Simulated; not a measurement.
# What PBEsol and HSE06 cost for Mo36Se16S56

The system is a slab of composition Mo36Se16S56. A run at the HSE06 level (108 atoms, 1×1×1 k mesh) needed 4.4 min, on one NVIDIA GB300 GPU and 8 threads of an Arm Neoverse V2. Every run below took under five minutes.

Cell: 108 atoms, edges of 18.995, 18.998 and 18.000 Å, angles of 90°, 90° and 120°. Single point with forces, populations and analysis of states, run with an electronic-structure code. Settings: plane waves to 420 eV with PAW; a 1×1×1 k mesh; no spin polarisation. HSE06 took 4.4 min on one NVIDIA GB300 GPU and 8 threads of an Arm Neoverse V2. Result: gap 2.23 eV, largest force 0.185 eV/Å.

Another structure of this composition, at the start: 108 atoms, edges of 19.011, 19.011 and 18.000 Å, angles of 90°, 90° and 120°. Relaxation of the atoms and part of the cell, computed with an electronic-structure code. Further output: populations. Settings: plane waves to 420 eV with PAW; a 1×1×1 k mesh; no spin polarisation. PBEsol took 23 s on one NVIDIA GB300 GPU and 8 threads of an Arm Neoverse V2. Result: gap 1.75 eV.

The HSE06 run was launched with `dft run in.yaml --threads 8 --pin off --max-ram 118750MiB --runs-dir r --events-out ev --progress --plain --backend cuda --devices 0,`.

Each time is the wall time of a single run on a shared host, where other jobs can slow it. Other jobs may have used the GPU too. The times of the program are those of a development build of December 2026. Gaps lie between the cell's highest filled and lowest empty level on the k mesh. Results belong to these settings; their convergence is not shown here.
